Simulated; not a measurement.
# The cost of calculations on C2Si3

C2Si3 has 5 atoms, and is taken here as neutral and with spin multiplicity 1. A run at the CCSD(T)/def2-TZVPP level (188 basis functions) needed 11 s, on 4 threads of an Intel Xeon at 2.8 GHz, building on an earlier run. Every run below took under a minute.

Neighbour distances: Si–C 1.68 to 1.69 Å. Single points, run with an electronic-structure code. Settings: no search from other starts; started from an earlier run. Hardware for each run: 4 threads of an Intel Xeon at 2.8 GHz.
- PBE-D4 (def2-TZVP, 173 functions; also forces): 1.1 s; energy −944.02378 hartree, HOMO–LUMO gap 2.52 eV
- r²SCAN-D4 (def2-TZVP, 173 functions): 1.8 s; energy −944.41849 hartree, HOMO–LUMO gap 2.77 eV
- HF (def2-TZVP, 173 functions): 1.1 s; energy −942.37521 hartree, HOMO–LUMO gap 8.78 eV
- BHLYP-D4 (def2-TZVP, 173 functions): 1.4 s; energy −944.50016 hartree, HOMO–LUMO gap 5.57 eV
- PBE0-D4 (def2-TZVP, 173 functions): 1.6 s; energy −944.08437 hartree, HOMO–LUMO gap 4.04 eV
- CCSD(T) (def2-TZVPP, 188 functions; 17 frozen orbitals): 11 s; energy −943.03071 hartree, correlation energy −0.65533 hartree

No ratio to PBE-D4/def2-TZVP is drawn for the higher levels, since the runs differ in settings.

The CCSD(T)/def2-TZVPP run was launched with `dft run in.yaml --threads 4 --pin off --events-out ev --progress --plain --max-ram 4787MiB`.

Times are wall-clock times, each measured once on a shared host, where other jobs can slow it. The program was a development build of December 2026, and later builds may differ in speed. The results hold for the settings shown, and need not be converged.
